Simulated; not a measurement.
Timings for CH3AlGaSi: HF and r²SCAN

CH3AlGaSi (SMILES [CH2]1[Al]2[Ga][Si]12.[H]) has 7 atoms, and is taken here as neutral and with spin multiplicity 2. A run at the r²SCAN-D4/def2-SVP level (97 basis functions) needed 4.2 s, on 2 threads of an Intel Xeon Platinum 8375C (Ice Lake). Every run below took under a minute.

Neighbour distances include: Ga–Si 2.71 Å, Ga–Al 2.66 Å, Al–Si 2.69 Å, Si–C 1.91 Å. No bond of normal length joins CH2AlGaSi and H, which come within 2.15 Å. Single points, computed with an electronic-structure code. Settings: unrestricted. Hardware for each run: 2 threads of an Intel Xeon Platinum 8375C (Ice Lake).

Method     Basis                    Energy (hartree)  Wall time  Notes
r²SCAN-D4  def2-SVP (97 functions)  −2496.07104       4.2 s      no search from other starts
HF         STO-3G (44 functions)    −2464.61303       9.9 s

No ratio is drawn from the two times, since the runs differ in settings. ⟨S²⟩ of the unrestricted determinant reaches 1.47, against 0.75 for a pure spin state.

The r²SCAN-D4/def2-SVP run was launched with:
    dft run input.yaml --threads 2 --pin off --max-ram 4350MiB --events-out events.jsonl --progress --plain --runs-dir runs

Times are wall-clock times, each measured once on a host shared with other jobs, which makes it rough. The program was a development build of December 2026, and later builds may differ in speed. Unless noted, its times include a search for a lower state from other starts. The results hold for the settings shown, and need not be converged.
